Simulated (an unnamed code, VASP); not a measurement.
# Timings for Si127C128: HSE06

The system is a supercell of composition Si127C128 with a charge of −1 per cell. A run at the HSE06 level (255 atoms, 1×1×1 shifted k mesh) needed 8.4 min in the unnamed code, on one NVIDIA GB300 GPU and 8 threads of an Arm Neoverse V2.

Cell: 255 atoms, edges of 12.312, 10.663 and 20.152 Å, angles of 90°, 10.37 Å³ per atom. Single point with forces, populations and analysis of states, run with the unnamed code. Settings: plane waves to 420 eV with PAW; a 1×1×1 shifted k mesh; spin-polarised; symmetry off. HSE06 took 8.4 min on one NVIDIA GB300 GPU and 8 threads of an Arm Neoverse V2. Result: largest force 0.107 eV/Å.

At one k point in this cell, the results of HSE06 may be off.

Another structure of this composition, at the start: 255 atoms, edges of 12.376, 12.376 and 20.260 Å, angles of 90°, 90° and 120°, 10.54 Å³ per atom. Relaxation of the atoms, computed with VASP 6.6.1. Further output: populations. Settings: plane waves to 420 eV with PAW (C, Si); a 1×1×1 k mesh; spin-polarised; symmetry off; total moment held; PBE. Result: net moment 3.00 μB.

The HSE06 run was launched with `dft run in.yaml --threads 8 --pin off --max-ram 118750MiB --runs-dir r --events-out ev --progress --plain --backend cuda --devices 0,`.

Times are wall-clock times, each measured once on a host shared with other jobs, which makes it rough. Other jobs may have used the GPU too. The times of the unnamed code are those of a development build of December 2026. With spin, its times can include a search for a lower state. Results belong to these settings; their convergence is not shown here.
